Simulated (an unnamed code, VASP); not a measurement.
# AuBiO3 at 2 levels of theory: results, times and hardware

The system is a crystal of composition AuBiO3. A relaxation of cell and atoms at the r²SCAN level (10 atoms, 4×4×4 k mesh) finished in 2.6 min in the unnamed code, on 2 threads of an Arm Neoverse V1, building on an earlier run.

Starting cell: 10 atoms, space group R-3, edges of 5.621, 5.621 and 6.260 Å, angles of 116.7°, 90° and 120°, 14.65 Å³ per atom. Relaxation of cell and atoms, run with the unnamed code. Further output: DOS, Bader charges, populations and fields on a grid. Settings: plane waves to 500 eV with PAW; a 4×4×4 k mesh; no spin polarisation; started from an earlier run. r²SCAN took 2.6 min on 2 threads of an Arm Neoverse V1. Result: relaxed volume 14.71 Å³/atom, no gap.

Another cell: 10 atoms, space group R-3, edges of 5.652, 5.652 and 6.295 Å, angles of 116.7°, 90° and 120°, 14.89 Å³ per atom. Single point with forces and stress, computed with VASP 6.6.1. Settings: plane waves to 520 eV with PAW (Au, Bi_d, O); a 6×6×6 k mesh; no spin polarisation; PBE. Result: no gap, pressure 9.2 GPa, largest force 1.098 eV/Å.

The forces show that the atoms are well away from equilibrium.

The r²SCAN run was launched with `dft run input.yaml --threads 2 --pin off --max-ram 3584MiB --backend cpu --events-out ev --progress --plain --runs-dir out`.

Each time is the wall time of a single run on a shared host, where other jobs can slow it. The times of the unnamed code are those of a development build of December 2026. The results hold for the settings shown, and need not be converged.
